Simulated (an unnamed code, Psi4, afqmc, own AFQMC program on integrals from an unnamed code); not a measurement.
The cost of calculations on GeH3F

GeH3F has 5 atoms, and is taken here as neutral and with spin multiplicity 1. A run at the CCSDT(Q)/cc-pVTZ level (115 basis functions) took 28 s in the unnamed code, on one NVIDIA H100 GPU and 2 threads of an AMD EPYC 7R13 (Zen 3).

Neighbour distances: Ge–F 1.74 Å, Ge–H 1.53 Å. The geometry need not be a minimum. Single points, computed with the unnamed code.

Method         Basis                       Energy (hartree)  Correlation energy (hartree)  HOMO–LUMO gap (eV)  Dipole (D)  Wall time  Hardware                                            Notes
PBE            cc-pVDZ (56 functions)      −2178.21139       –                             7.06                –           0.39 s     1 thread, Intel Xeon 6975P-C (Granite Rapids)
B97M-V         cc-pVDZ (56 functions)      −2178.20954       –                             –                   –           1.7 s      1 thread, Intel Xeon 6975P-C (Granite Rapids)
r²SCAN         cc-pVDZ (56 functions)      −2178.57871       –                             –                   2.07        1.0 s      1 thread, Intel Xeon 6975P-C (Granite Rapids)       also forces
HF             cc-pVDZ (56 functions)      −2176.54317       –                             –                   –           0.45 s     1 thread, Intel Xeon 6975P-C (Granite Rapids)       unrestricted
B3LYP          cc-pVDZ (56 functions)      −2178.68218       –                             –                   –           0.75 s     1 thread, Intel Xeon 6975P-C (Granite Rapids)
PBE0           cc-pVDZ (56 functions)      −2178.27287       –                             9.61                2.14        0.93 s     1 thread, Intel Xeon 6975P-C (Granite Rapids)       also forces
r²SCANh        cc-pVDZ (56 functions)      −2178.56648       –                             –                   –           1.2 s      1 thread, Intel Xeon 6975P-C (Granite Rapids)
B2PLYP         cc-pVDZ (56 functions)      −2178.13845       –                             –                   –           0.96 s     1 thread, Intel Xeon 6975P-C (Granite Rapids)       15 frozen orbitals
MP2            STO-3G (26 functions)       −2151.59056       −0.05362                      –                   –           0.15 s     1 thread, Arm Neoverse V2                           15 frozen orbitals
RPA@PBE        cc-pVDZ (56 functions)      −2176.99467       −0.48554                      –                   –           0.87 s     1 thread, Intel Xeon 6975P-C (Granite Rapids)       15 frozen orbitals
MRCISD+Q(2,2)  cc-pVDZ (56 functions)      −2176.86122       –                             –                   –           2.4 s      1 thread, Intel Xeon 6975P-C (Granite Rapids)       frozen core
CCSD(T)        cc-pVDZ (56 functions)      −2176.86344       −0.32027                      –                   –           1.4 s      1 thread, Intel Xeon 6975P-C (Granite Rapids)       15 frozen orbitals; also forces
CCSD(T)        def2-QZVPP (236 functions)  −2177.11682       −0.44397                      –                   –           5.9 min    1 thread, Arm Neoverse V1                           15 frozen orbitals
BCCD(T)        cc-pVDZ (56 functions)      −2176.86356       −0.32039                      –                   –           0.69 s     1 thread, Intel Xeon 6975P-C (Granite Rapids)       15 frozen orbitals
CCSDT          STO-3G (26 functions)       −2151.61562       −0.07867                      –                   –           0.27 s     1 thread, Arm Neoverse V2                           15 frozen orbitals
CCSDT(Q)       cc-pVDZ (56 functions)      −2176.86459       −0.32140                      –                   –           7.0 s      1 thread, Intel Xeon 6975P-C (Granite Rapids)       15 frozen orbitals
CCSDT(Q)       cc-pVTZ (115 functions)     −2177.07111       −0.41412                      –                   –           28 s       1 × NVIDIA H100 + 2 threads, AMD EPYC 7R13 (Zen 3)  15 frozen orbitals

On like hardware and at like settings, r²SCANh/cc-pVDZ took about 0.70 times as long as B97M-V/cc-pVDZ, MRCISD+Q(2,2)/cc-pVDZ about 1.4 times and CCSDT(Q)/cc-pVDZ about 4.1 times. A ratio under one can come from fewer iterations or a quieter host. No ratio to B97M-V/cc-pVDZ is drawn for the other higher levels, because of different hardware or settings or a very short run. CCSDT(Q)/cc-pVDZ lies 1.15 millihartree below CCSD(T)/cc-pVDZ.

Neighbour distances at the start: Ge–F 1.74 Å, Ge–H 1.53 Å. Geometry optimisations, computed with the unnamed code. Settings: def2-TZVPP (121 functions).

Method     Energy (hartree)  Correlation energy (hartree)  Dipole (D)  Wall time  Hardware                                              Notes
PBE-D4     −2178.29943       –                             2.08        11 s       2 threads, Intel Xeon Platinum 8259CL (Cascade Lake)
r²SCAN-D4  −2178.66483       –                             2.07        19 s       2 threads, Intel Xeon Platinum 8259CL (Cascade Lake)
B3LYP-D4   −2178.77201       –                             2.19        15 s       2 threads, Intel Xeon Platinum 8259CL (Cascade Lake)
B2PLYP     −2178.29361       –                             –           44 s       2 threads, Intel Xeon Platinum 8259CL (Cascade Lake)  10 frozen orbitals
MP2        −2177.14230       −0.51741                      –           24 s       2 threads, Arm Neoverse N1                            10 frozen orbitals

No ratio to PBE-D4 is drawn for the higher levels, because of different hardware or settings or possibly different numbers of steps.

Neighbour distances: Ge–F 1.74 Å, Ge–H 1.53 Å. Single point, computed with afqmc (an in-house AFQMC program). Settings: cc-pVDZ (56 functions); 14 correlated electrons; integrals made beforehand. AFQMC/HF (phaseless, with the HF trial state; statistical error 3.16 millihartree) result: energy −2176.86900 hartree.

Neighbour distances: Ge–F 1.74 Å, Ge–H 1.53 Å. Single points, computed with Psi4 1.11. Settings: aug-cc-pVDZ (86 functions).

Method   Energy (hartree)  Correlation energy (hartree)  HOMO–LUMO gap (eV)  Dipole (D)  Notes
SVWN5    −2174.83030       –                             6.69                2.15        also forces
r²SCAN   −2178.59384       –                             7.70                2.14        also forces
HF       −2176.55825       –                             14.24               2.43
B3LYP    −2178.69966       –                             8.64                2.21
B2PLYP   −2178.17156       –                             –                   –           10 frozen orbitals; density fitting for correlation
MP2      −2176.89885       −0.34060                      –                   –           10 frozen orbitals
MP3      −2176.91267       −0.35442                      –                   –           10 frozen orbitals
CCSD(T)  −2176.93067       −0.37242                      –                   –           10 frozen orbitals

No ratio to SVWN5 is drawn for the higher levels, since the runs differ in hardware or settings. MP2 gives 91 % of the correlation energy of CCSD(T).

The CCSDT(Q)/cc-pVTZ run was launched with:
    dft run in.yaml --threads 2 --pin off --events-out ev --progress --plain --max-ram 24576MiB --backend cuda --devices 0, --max-vram 18GiB

Times are wall-clock times, each measured once on a shared host, where other jobs can slow it. Other jobs may have used the GPU too. The unnamed code was a development build of December 2026, and later builds may differ in speed. Unless noted, its times include a search for a lower state from other starts. The results hold for the settings shown, and need not be converged.
